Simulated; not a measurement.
# Ti22Cu2O48 at 2 levels of theory: results, times and hardware

The system is a supercell of composition Ti22Cu2O48. A run at the r²SCAN level (72 atoms, 1×1×1 shifted k mesh) took 5.6 s, on one NVIDIA GB200 GPU and 8 threads of an Arm Neoverse V2. Every run below took under a minute.

Cell: 72 atoms, edges of 9.183, 9.183 and 8.817 Å, angles of 90°, 10.33 Å³ per atom. Single point with forces, populations and analysis of states, computed with an electronic-structure code. Settings: plane waves to 500 eV with PAW; a 1×1×1 shifted k mesh; spin-polarised; symmetry off; total moment held. r²SCAN took 5.6 s on one NVIDIA GB200 GPU and 8 threads of an Arm Neoverse V2. Result: gap 0.06 eV, largest force 0.141 eV/Å, net moment 2.00 μB.

Starting cell: 72 atoms, edges of 9.183, 9.183 and 8.817 Å, angles of 90°, 10.33 Å³ per atom. Its atoms' positions may differ from those above. Relaxation of the atoms, computed with an electronic-structure code. Further output: populations. Settings: plane waves to 420 eV with PAW; a 1×1×1 shifted k mesh; no spin polarisation; symmetry off. PBEsol took 12 s on one NVIDIA GB300 GPU and 8 threads of an Arm Neoverse V2. Result: gap 0.08 eV.

The r²SCAN run was launched with `dft run in.yaml --threads 8 --pin off --max-ram 118750MiB --runs-dir r --events-out ev --progress --plain --backend cuda --devices 0, --max-vram 170GiB`.

Each time is the wall time of a single run on a shared host, where other jobs can slow it. Other jobs may have used the GPU too. The times of the program are those of a development build of December 2026. With spin, its times can include a search for a lower state. Gaps lie between the cell's highest filled and lowest empty level on the k mesh. The 1×1×1 mesh is coarse, and a denser one would cost more. The results hold for the settings shown, and need not be converged.
